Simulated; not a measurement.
C30P at 4 levels of theory: results, times and hardware

The system is a supercell of composition C30P with a charge of −2 per cell. A run at the HSE06 level (31 atoms, 1×1×1 shifted k mesh) took 18 s, on 8 threads of an Arm Neoverse V1, building on an earlier run.

Cell: 31 atoms, edges of 6.186 Å, angles of 109.5°, 5.88 Å³ per atom. Single points with forces, computed with an electronic-structure code. Settings: a 1×1×1 shifted k mesh; spin-polarised; total moment held. Hardware for each run: 8 threads of an Arm Neoverse V1.

Method  Basis                         Gap (eV)  Largest force (eV/Å)  Net moment (μB)  Wall time  Notes
LDA     PAW (an earlier set), 420 eV  0.22      0.231                 1.00             1.8 s
PBE     PAW (an earlier set), 550 eV  0.33      0.024                 1.00             2.4 s
r²SCAN  PAW (an earlier set), 500 eV  0.58      0.112                 1.00             4.7 s
HSE06   PAW (an earlier set), 420 eV  –         0.071                 –                18 s       started from an earlier run; also populations, field gradients and analysis of states

No ratio to PBE is drawn for r²SCAN or HSE06, since the runs differ in settings. At one k point in this cell, the results of HSE06 may be off.

The HSE06 run was launched with:
    dft run input.yaml --threads 8 --pin off --max-ram 18841MiB --backend cpu --events-out ev --progress --plain --runs-dir out

Times are wall-clock times, each measured once on a shared host, where other jobs can slow it. The times of the program are those of a development build of December 2026. With spin, its times can include a search for a lower state. Gaps lie between the cell's highest filled and lowest empty level on the k mesh. The 1×1×1 mesh is coarse, and a denser one would cost more. Results belong to these settings; their convergence is not shown here.
